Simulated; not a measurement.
# What HF and r²SCAN cost for CH5MgSi

CH5MgSi has 8 atoms, and is taken here with a charge of −1 and with spin multiplicity 1. A run at the r²SCAN-D4/def2-SVPD level (105 basis functions) needed 1.8 s, on 2 threads of an Arm Neoverse V1. Every run below took under ten seconds.

Neighbour distances: Mg–Si 2.48 Å, Mg–C 2.19 Å, Si–H 1.56 Å, C–H 1.10 Å. No bond of normal length joins CH4MgSi and H, which come within 2.21 Å. Single points, computed with an electronic-structure code. Each run used 2 threads of an Arm Neoverse V1.

| Method | Basis | Energy (hartree) | Wall time | Notes |
| --- | --- | --- | --- | --- |
| r²SCAN-D4 | def2-SVPD (105 functions) | −530.33338 | 1.8 s | no search from other starts |
| HF | STO-3G (28 functions) | −522.65409 | 0.10 s |  |

No ratio is drawn from the two times, since the runs differ in settings.

The r²SCAN-D4/def2-SVPD run was launched with `dft run input.yaml --threads 2 --pin off --max-ram 4350MiB --events-out events.jsonl --progress --plain --runs-dir runs`.

Each time is the wall time of a single run on a host shared with other jobs, which makes it rough. The program was a development build of December 2026, and later builds may differ in speed. Unless noted, its times include a search for a lower state from other starts. Results belong to these settings; their convergence is not shown here.
